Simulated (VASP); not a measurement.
# ZrMn at 2 levels of theory: results, times and hardware

The system is a periodic cell of composition ZrMn. A run at the r²SCAN level (2 atoms, 10×10×10 k mesh) took 16 min in VASP, with 1 MPI rank on an AMD EPYC 9R14 (Zen 4).

Cell: 2 atoms, edges of 3.412, 3.345 and 3.345 Å, angles of 90°, 19.09 Å³ per atom. Single point with forces, stress, populations and fields on a grid, run with VASP 6.6.1. Settings: plane waves to 550 eV with PAW (Mn_pv, Zr_sv); a 10×10×10 k mesh; spin-polarised. r²SCAN took 16 min with 1 MPI rank on an AMD EPYC 9R14 (Zen 4). Result: no gap, pressure −1.5 GPa, net moment 2.59 μB.

The time of r²SCAN includes a first step with PBE, which took 6.3 min.

Another cell: 2 atoms, space group Pm-3m, edges of 3.364 Å, angles of 90°, 19.04 Å³ per atom. Single point with populations, run with VASP 6.6.1. Settings: plane waves to 500 eV with PAW (Mn_pv, Zr_sv); a 2×2×2 k mesh; spin-polarised. PBE+U (U = 1.5 eV on Mn) took 12 s with 1 MPI rank on an Intel Xeon 6975P-C (Granite Rapids). Result: no gap, pressure −3.3 GPa, net moment 3.51 μB.

Each step of the r²SCAN run was launched with `mpirun -np 1 vasp_std > vasp.out`.

Each time is the wall time of a single run on a host shared with other jobs, which makes it rough. The 2×2×2 mesh is coarse, and a denser one would cost more. The results hold for the settings shown, and need not be converged.
